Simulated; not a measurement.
# How long does CCSD(T) take for SnH2I?

SnH2I has 4 atoms, and is taken here with a charge of +1 and with spin multiplicity 1. A run at the CCSD(T)/def2-TZVPP level (128 basis functions) took 18 s, on 2 threads of an AMD EPYC 7B13 (Zen 3). Every run below took under a minute.

Neighbour distances: Sn–I 2.76 Å, I–H 1.70 Å. Single points, computed with an electronic-structure code. Settings: def2-TZVPP (128 functions); core potential. Each run used 2 threads of an AMD EPYC 7B13 (Zen 3).
- PBE-D4: 2.7 s; energy −512.81150 hartree
- r²SCAN-D4: 5.5 s; energy −513.00784 hartree
- B3LYP-D4: 1.5 s; energy −512.99247 hartree
- PBE0-D4: 1.5 s; energy −512.83236 hartree, HOMO–LUMO gap 1.98 eV
- ωB97M-V: 5.5 s; energy −512.72760 hartree
- CCSD(T) (8 frozen orbitals): 18 s; energy −511.59346 hartree, correlation energy −0.82224 hartree

With matching settings and hardware, r²SCAN-D4 took about 2.0 times as long as PBE-D4, ωB97M-V about 2.0 times and CCSD(T) about 6.5 times.

The CCSD(T) run was launched with `dft run in.yaml --threads 2 --pin off --events-out ev --progress --plain --max-ram 4352MiB`.

Each time is the wall time of a single run on a shared host, where other jobs can slow it. The program was a development build of December 2026, and later builds may differ in speed. Unless noted, its times include a search for a lower state from other starts. Results belong to these settings; their convergence is not shown here.
